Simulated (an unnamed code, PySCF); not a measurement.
# C3H7NS at 2 levels of theory: results, times and hardware

C3H7NS (SMILES N=CCCS) has 12 atoms, and is taken here as neutral and with spin multiplicity 3, which need not be its ground state. A run at the MP2/ANO-RCC-VDZP level (109 basis functions) finished in 41 s in PySCF, on 1 thread of an Arm Neoverse V2.

Neighbour distances include: C–S 1.83 Å, C–N 1.25 Å, C–C 1.50 to 1.52 Å, S–H 1.33 Å. Single point, computed with the unnamed code. Settings: def2-SVP (109 functions); unrestricted; no search from other starts; r²SCAN-D4 on 2 threads of an Arm Neoverse V1. Result: energy −570.90441 hartree.

Another geometry was used too. Neighbour distances include: C–S 1.84 Å, C–N 1.25 Å, C–C 1.50 to 1.52 Å, S–H 1.33 Å. Single point, run with PySCF 2.14.0. Settings: ANO-RCC-VDZP (109 functions); unrestricted; sfX2C. MP2 (9 frozen orbitals) took 41 s on 1 thread of an Arm Neoverse V2. Result: energy −571.41341 hartree, correlation energy −0.69493 hartree.

The MP2/ANO-RCC-VDZP run was launched with `OMP_NUM_THREADS=1 python calc.py`.

Times are wall-clock times, each measured once on a shared host, where other jobs can slow it. The results hold for the settings shown, and need not be converged.
